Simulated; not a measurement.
# What PBE and CCSD(T) cost for C2H6FMoNO2

C2H6FMoNO2 has 13 atoms, and is taken here with a charge of +1 and with spin multiplicity 2. A run at the CCSD(T)/def2-TZVPP level (326 basis functions) finished in 3.0 min, on one NVIDIA H100 GPU and 2 threads of an AMD EPYC 7R13 (Zen 3). Every run below took under five minutes.

Neighbour distances include: Mo–F 1.87 Å, Mo–O 1.68 to 1.86 Å, Mo–N 1.72 Å, C–O 1.40 Å. Single points, computed with an electronic-structure code. Settings: unrestricted; core potential. Each run used one NVIDIA H100 GPU and 2 threads of an AMD EPYC 7R13 (Zen 3).

| Method | Basis | Energy (hartree) | Correlation energy (hartree) | Wall time | Notes |
| --- | --- | --- | --- | --- | --- |
| PBE-D4 | def2-TZVPP (326 functions) | −452.70003 | – | 15 s |  |
| r²SCAN-D4 | def2-TZVPP (326 functions) | −452.91861 | – | 15 s |  |
| B3LYP-D4 | def2-TZVPP (326 functions) | −453.08847 | – | 14 s |  |
| PBE0-D4 | def2-TZVPP (326 functions) | −452.61756 | – | 14 s |  |
| ωB97M-V | def2-TZVPP (326 functions) | −452.79753 | – | 17 s |  |
| B2PLYP | def2-TZVPP (326 functions) | −452.70364 | – | 14 s | 6 frozen orbitals |
| MP2 | def2-QZVPP (603 functions) | −452.20974 | −1.89279 | 46 s | 6 frozen orbitals |
| CCSD(T) | def2-TZVPP (326 functions) | −452.17670 | −1.88330 | 3.0 min | 6 frozen orbitals |

No ratio to PBE-D4/def2-TZVPP is drawn for the higher levels, because of different settings or searches for a lower state. ⟨S²⟩ of the unrestricted determinant reaches 1.50, against 0.75 for a pure spin state. The T1 diagnostic reaches 0.054, so coupled cluster is less dependable here than usual.

The CCSD(T)/def2-TZVPP run was launched with `dft run in.yaml --threads 2 --pin off --events-out ev --progress --plain --max-ram 32768MiB --backend cuda --devices 0, --max-vram 18GiB`.

Times are wall-clock times, each measured once on a host shared with other jobs, which makes it rough. Other jobs may have used the GPU too. The times of the program are those of a development build of December 2026. Unless noted, its times include a search for a lower state from other starts. Results belong to these settings; their convergence is not shown here.
